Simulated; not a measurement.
# Si2NH10OF at 12 levels of theory: results, times and hardware

Si2NH10OF has 15 atoms, and is taken here as neutral and with spin multiplicity 1. A run at the CCSD(T)/def2-TZVPP level (317 basis functions) took 3.2 min, on 8 threads of an Intel Xeon at 2.7 GHz. Every run below took under five minutes.

Neighbour distances: Si–O 1.63 to 1.66 Å, Si–N 1.87 Å, Si–H 1.48 to 1.50 Å, N–H 1.02 to 1.09 Å. No bond of normal length joins Si2NH8O, H, H and F, which come within 0.97 Å. The geometry comes from a search for a transition state. Single points, run with an electronic-structure code. Each one ran with 8 threads of an Intel Xeon at 2.7 GHz.

| Method | Basis | Energy (hartree) | Correlation energy (hartree) | HOMO–LUMO gap (eV) | Wall time | Notes |
| --- | --- | --- | --- | --- | --- | --- |
| LDA | def2-TZVPP (317 functions) | −810.97655 | – | – | 2.1 s |  |
| PBE-D4 | def2-TZVPP (317 functions) | −814.44126 | – | – | 2.6 s |  |
| B97M-V | def2-TZVPP (317 functions) | −814.76956 | – | – | 6.5 s |  |
| r²SCAN-D4 | def2-TZVPP (317 functions) | −814.82953 | – | – | 4.3 s |  |
| HF | STO-3G (43 functions) | −802.49701 | – | – | 0.25 s |  |
| B3LYP-D4 | def2-TZVPP (317 functions) | −815.06317 | – | – | 3.6 s |  |
| PBE0-D4 | def2-TZVPP (317 functions) | −814.50382 | – | 7.29 | 4.0 s |  |
| ωB97M-V | def2-TZVPP (317 functions) | −814.84789 | – | – | 7.0 s |  |
| B2PLYP | def2-TZVPP (317 functions) | −814.59315 | – | – | 6.5 s | 13 frozen orbitals |
| MP2 | def2-QZVPP (611 functions) | −813.73517 | −1.11945 | – | 24 s | 13 frozen orbitals |
| RPA@PBE | def2-TZVPP (317 functions) | −814.22534 | −1.72101 | – | 7.0 s | 13 frozen orbitals |
| CCSD(T) | def2-TZVPP (317 functions) | −813.70826 | −1.12305 | – | 3.2 min | 13 frozen orbitals |

On like hardware and at like settings, B2PLYP/def2-TZVPP took about 2.5 times as long as PBE-D4/def2-TZVPP, RPA@PBE/def2-TZVPP about 2.7 times and CCSD(T)/def2-TZVPP about 73 times. No ratio to PBE-D4/def2-TZVPP is drawn for MP2/def2-QZVPP, since the runs differ in settings.

The CCSD(T)/def2-TZVPP run was launched with `dft run in.yaml --threads 8 --pin off --events-out ev --progress --plain --max-ram 19148MiB`.

Each time is the wall time of a single run on a host shared with other jobs, which makes it rough. The times of the program are those of a development build of December 2026. Unless noted, its times include a search for a lower state from other starts. The results hold for the settings shown, and need not be converged.
